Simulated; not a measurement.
# Ge53: results and run times by method

The system is a supercell of composition Ge53. A run at the HSE06 level (53 atoms, 1×1×1 shifted k mesh) took 25 s, on one NVIDIA H100 GPU and 2 threads of an AMD EPYC 7R13 (Zen 3). Every run below took under a minute.

Cell: 53 atoms, edges of 12.032 Å, angles of 60°, 23.24 Å³ per atom. Single points with forces, computed with an electronic-structure code. Settings: no spin polarisation. Each one ran with one NVIDIA H100 GPU and 2 threads of an AMD EPYC 7R13 (Zen 3).
- PBE (plane waves to 420 eV with PAW (an earlier set); 2×2×2 shifted mesh): 3.8 s; gap 0.13 eV, largest force 0.396 eV/Å
- r²SCAN (plane waves to 500 eV with PAW (an earlier set); 1×1×1 shifted mesh): 4.0 s; gap 0.79 eV, largest force 0.253 eV/Å
- HSE06 (plane waves to 420 eV with PAW (an earlier set); 1×1×1 shifted mesh): 25 s; largest force 0.239 eV/Å

No ratio to PBE is drawn for r²SCAN or HSE06, since the runs differ in settings. At one k point in this cell, the results of HSE06 may be off.

Each time is the wall time of a single run on a host shared with other jobs, which makes it rough. Other jobs may have used the GPU too. The times of the program are those of a development build of December 2026. Gaps lie between the cell's highest filled and lowest empty level on the k mesh. Results belong to these settings; their convergence is not shown here.
